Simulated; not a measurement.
# How long does r²SCAN take for ZnGaSiHF?

ZnGaSiHF has 5 atoms, and is taken here as neutral and with spin multiplicity 2. A run at the r²SCAN-D4/def2-SVP level (100 basis functions) needed 7.2 s, on 2 threads of an Arm Neoverse V2.

Neighbour distances include: Zn–Ga 2.99 Å, Ga–Si 2.70 Å, Zn–Si 2.42 Å, Ga–F 1.84 Å. Single points, computed with an electronic-structure code. Settings: unrestricted. Each run used 2 threads of an Arm Neoverse V2.

| Method | Basis | Energy (hartree) | Wall time | Notes |
| --- | --- | --- | --- | --- |
| r²SCAN-D4 | def2-SVP (100 functions) | −4093.40159 | 7.2 s | no search from other starts |
| HF | STO-3G (51 functions) | −4042.60961 | 31 s |  |

No ratio is drawn from the two times, since the runs differ in settings. ⟨S²⟩ of the unrestricted determinant reaches 3.82, against 0.75 for a pure spin state.

The r²SCAN-D4/def2-SVP run was launched with `dft run input.yaml --threads 2 --pin off --max-ram 4350MiB --events-out events.jsonl --progress --plain --runs-dir runs`.

Each time is the wall time of a single run on a shared host, where other jobs can slow it. The times of the program are those of a development build of December 2026. Unless noted, its times include a search for a lower state from other starts. The results hold for the settings shown, and need not be converged.
